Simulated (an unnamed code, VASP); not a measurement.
MgBi2Se4: PBEsol and r²SCAN

The system is a crystal of composition MgBi2Se4. A relaxation of cell and atoms at the r²SCAN+rVV10 level (7 atoms, 6×6×6 k mesh) finished in 2.0 min in the unnamed code, on 4 threads of an Arm Neoverse V1.

Starting cell: 7 atoms, space group I-4, edges of 7.543 Å, angles of 133.4°, 133.4° and 68°, 31.77 Å³ per atom. Relaxation of cell and atoms, run with the unnamed code. Settings: plane waves to 500 eV with PAW; a 6×6×6 k mesh; no spin polarisation. r²SCAN+rVV10 took 2.0 min on 4 threads of an Arm Neoverse V1. Result: relaxed volume 32.37 Å³/atom, gap 0.99 eV.

The cell is the same as at the start above. Single point with forces and stress, computed with VASP 6.6.1. Settings: plane waves to 600 eV with PAW (Bi_d, Mg, Se); a 6×6×6 k mesh; no spin polarisation; PBEsol. Result: gap 0.70 eV, pressure 0.0 GPa, largest force 0.010 eV/Å.

The r²SCAN+rVV10 run was launched with:
    dft run input.yaml --threads 4 --pin off --max-ram 4608MiB --backend cpu --events-out ev --progress --plain --runs-dir out

Times are wall-clock times, each measured once on a host shared with other jobs, which makes it rough. The times of the unnamed code are those of a development build of December 2026. Gaps are read on the k mesh, which can miss the band edges. The results hold for the settings shown, and need not be converged.
